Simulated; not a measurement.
# Timings for Si2N2H5OCl: r²SCAN0 and B97

Si2N2H5OCl has 11 atoms, and is taken here as neutral and with spin multiplicity 3, which need not be its ground state. A run at the B97/ANO-RCC-VTZP level (262 basis functions) took 78 s, on 4 threads of an Intel Xeon 6985P-C.

Neighbour distances include: Si–Cl 2.04 Å, Si–Si 2.50 Å, Si–O 1.63 Å, Si–N 1.72 to 1.73 Å. Single points, computed with an electronic-structure code. Settings: unrestricted. Each one ran with 4 threads of an Intel Xeon 6985P-C.

| Method | Basis | Energy (hartree) | Dipole (D) | Wall time | Notes |
| --- | --- | --- | --- | --- | --- |
| B97 | ANO-RCC-VTZP (262 functions) | −1229.59715 | 3.05 | 78 s | also forces |
| r²SCAN0 | def2-mTZVPP (178 functions) | −1226.79619 | – | 15 s |  |

No cost ratio is given, since the runs differ in settings.

The B97/ANO-RCC-VTZP run was launched with `dft run in.yaml --threads 4 --pin off --events-out ev --progress --plain --max-ram 10444MiB`.

Times are wall-clock times, each measured once on a host shared with other jobs, which makes it rough. The program was a development build of December 2026, and later builds may differ in speed. Unless noted, its times include a search for a lower state from other starts. Results belong to these settings; their convergence is not shown here.
